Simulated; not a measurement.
# Timings for CH6FGeNSi: BLYP, CCSD(T) and more

CH6FGeNSi (SMILES N=C(F)[SiH2][GeH3]) has 11 atoms, and is taken here as neutral and with spin multiplicity 1. A run at the CCSD(T)/def2-TZVPP level (267 basis functions) finished in 2.7 min, on 4 threads of an Intel Xeon Platinum 8488C (Sapphire Rapids). Every run below took under five minutes.

Neighbour distances include: Ge–Si 2.38 Å, Si–C 1.90 Å, C–F 1.35 Å, C–N 1.25 Å. Single points, run with an electronic-structure code. Each run used 4 threads of an Intel Xeon Platinum 8488C (Sapphire Rapids).

| Method | Basis | Energy (hartree) | Correlation energy (hartree) | HOMO–LUMO gap (eV) | Dipole (D) | Wall time | Notes |
| --- | --- | --- | --- | --- | --- | --- | --- |
| BLYP-D4 | def2-TZVPP (267 functions) | −2562.90558 | – | 4.79 | – | 1.6 s |  |
| revPBE-D4 | def2-TZVPP (267 functions) | −2562.62223 | – | 4.79 | – | 1.6 s |  |
| B97M-V | def2-TZVPP (267 functions) | −2562.37338 | – | 5.38 | – | 5.5 s |  |
| r²SCAN-D4 | def2-TZVPP (267 functions) | −2562.75021 | – | 5.22 | 2.83 | 3.2 s | also forces |
| HSE06-D4 | def2-TZVPP (267 functions) | −2562.27694 | – | 6.35 | – | 3.1 s |  |
| LC-ωPBE | def2-TZVPP (267 functions) | −2562.39733 | – | 12.12 | – | 2.3 s |  |
| PBE0-D4 | def2-TZVPP (267 functions) | −2562.29278 | – | 7.13 | – | 2.8 s |  |
| PBE-QIDH | def2-TZVPP (267 functions) | −2561.84294 | – | – | – | 5.5 s | 17 frozen orbitals |
| MP2 | def2-QZVPP (510 functions) | −2560.99261 | −1.31243 | – | – | 22 s | 17 frozen orbitals |
| RPA@PBE | def2-TZVPP (267 functions) | −2561.14553 | −1.60952 | – | – | 4.4 s | 17 frozen orbitals |
| CCSD(T) | def2-TZVPP (267 functions) | −2560.69019 | −1.06976 | – | – | 2.7 min | 17 frozen orbitals |

On like hardware and at like settings, PBE-QIDH/def2-TZVPP took about 3.6 times as long as BLYP-D4/def2-TZVPP, RPA@PBE/def2-TZVPP about 2.8 times and CCSD(T)/def2-TZVPP about 100 times. No ratio to BLYP-D4/def2-TZVPP is drawn for r²SCAN-D4/def2-TZVPP or MP2/def2-QZVPP, since the runs differ in settings.

The CCSD(T)/def2-TZVPP run was launched with `dft run in.yaml --threads 4 --pin off --events-out ev --progress --plain --max-ram 10444MiB`.

Times are wall-clock times, each measured once on a shared host, where other jobs can slow it. The times of the program are those of a development build of December 2026. Unless noted, its times include a search for a lower state from other starts. The results hold for the settings shown, and need not be converged.
